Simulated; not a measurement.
# Timings for C2H4Al2: HF and r²SCAN

C2H4Al2 (SMILES [AlH2][C]#[C][AlH2]) has 8 atoms, and is taken here as neutral and with spin multiplicity 1. A run at the r²SCAN-D4/def2-SVP level (84 basis functions) finished in 2.0 s, on 2 threads of an Intel Xeon at 2.5 GHz (Skylake/Cascade Lake).

Neighbour distances: Al–C 1.95 Å, C–C 1.24 Å, Al–H 1.55 Å. Single points, computed with an electronic-structure code. Each run used 2 threads of an Intel Xeon at 2.5 GHz (Skylake/Cascade Lake).
- r²SCAN-D4 (def2-SVP, 84 functions; no search from other starts): 2.0 s; energy −563.07923 hartree, HOMO–LUMO gap 4.04 eV
- HF (STO-3G, 32 functions): 0.29 s; energy −555.09874 hartree

No ratio is drawn from the two times, since the runs differ in settings.

The r²SCAN-D4/def2-SVP run was launched with `dft run input.yaml --threads 2 --pin off --max-ram 4350MiB --events-out events.jsonl --progress --plain --runs-dir runs`.

Times are wall-clock times, each measured once on a host shared with other jobs, which makes it rough. The program was a development build of December 2026, and later builds may differ in speed. Unless noted, its times include a search for a lower state from other starts. Results belong to these settings; their convergence is not shown here.
